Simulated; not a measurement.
# What HF and r²SCAN cost for CH2FNaS

CH2FNaS (SMILES FC=[S+][NaH-]) has 6 atoms, and is taken here as neutral and with spin multiplicity 1. A run at the r²SCAN-D4/def2-SVP level (71 basis functions) needed 6.0 s, on 2 threads of an AMD EPYC (Zen 3). Every run below took under ten seconds.

Neighbour distances include: Na–S 2.97 Å, C–S 1.60 Å, C–F 1.34 Å, Na–H 1.61 Å. Single points, run with an electronic-structure code. Hardware for each run: 2 threads of an AMD EPYC (Zen 3).
- r²SCAN-D4 (def2-SVP, 71 functions; no search from other starts): 6.0 s; energy −699.14334 hartree
- HF (STO-3G, 30 functions): 0.64 s; energy −689.47117 hartree

No ratio is drawn from the two times, since the runs differ in settings.

The r²SCAN-D4/def2-SVP run was launched with `dft run input.yaml --threads 2 --pin off --max-ram 4350MiB --events-out events.jsonl --progress --plain --runs-dir runs`.

Times are wall-clock times, each measured once on a host shared with other jobs, which makes it rough. The program was a development build of December 2026, and later builds may differ in speed. Unless noted, its times include a search for a lower state from other starts. Results belong to these settings; their convergence is not shown here.
